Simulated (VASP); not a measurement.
What PBE and r²SCAN cost for Mg5Te3

The system is a crystal of composition Mg5Te3. A run at the r²SCAN level (8 atoms, 12×12×2 k mesh) took 16 min in VASP, with 1 MPI rank on an Intel Xeon.

Cell: 8 atoms, space group P-3m1, edges of 4.139, 4.139 and 15.138 Å, angles of 90°, 90° and 120°, 28.07 Å³ per atom. Single points with forces and stress, run with VASP 6.6.1. Settings: a 12×12×2 k mesh; no spin polarisation.

Method  Basis                 Gap (eV)  Pressure (GPa)  Largest force (eV/Å)  Wall time  Hardware                      Notes
PBE     PAW (Mg, Te), 600 eV  none      0.0             0.006                 4.8 min    1 MPI rank, AMD EPYC (Zen 5)  also fields on a grid
r²SCAN  PAW (Mg, Te), 660 eV  none      −0.6            0.102                 16 min     1 MPI rank, Intel Xeon

No cost ratio is given, since the runs differ in hardware and settings. The time of r²SCAN includes a first step with PBE, which took 3.7 min.

Each step of the r²SCAN run was launched with:
    mpirun -np 1 vasp_std > vasp.out

Times are wall-clock times, each measured once on a host shared with other jobs, which makes it rough. The results hold for the settings shown, and need not be converged.
